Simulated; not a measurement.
# What HF and r²SCAN cost for C2H6Cl2NY

C2H6Cl2NY has 12 atoms, and is taken here as neutral and with spin multiplicity 1. A run at the r²SCAN-D4/def2-SVP level (139 basis functions) took 4.5 s, on 2 threads of an Arm Neoverse V2.

Neighbour distances include: Y–Cl 2.42 Å, Y–N 2.81 Å, Y–C 2.26 Å, C–N 1.26 to 1.43 Å. No bond of normal length joins C2H5Cl2NY and H, which come within 0.84 Å. Single points, run with an electronic-structure code. Each run used 2 threads of an Arm Neoverse V2.

| Method | Basis | Energy (hartree) | HOMO–LUMO gap (eV) | Wall time | Notes |
| --- | --- | --- | --- | --- | --- |
| r²SCAN-D4 | def2-SVP (139 functions) | −1092.88038 | 2.52 | 4.5 s | no search from other starts; core potential |
| HF | STO-3G (66 functions) | −4338.82405 | – | 0.70 s |  |

No cost ratio is given, since the runs differ in settings.

The r²SCAN-D4/def2-SVP run was launched with `dft run input.yaml --threads 2 --pin off --max-ram 6090MiB --events-out events.jsonl --progress --plain --runs-dir runs`.

Times are wall-clock times, each measured once on a shared host, where other jobs can slow it. The program was a development build of December 2026, and later builds may differ in speed. Unless noted, its times include a search for a lower state from other starts. Results belong to these settings; their convergence is not shown here.
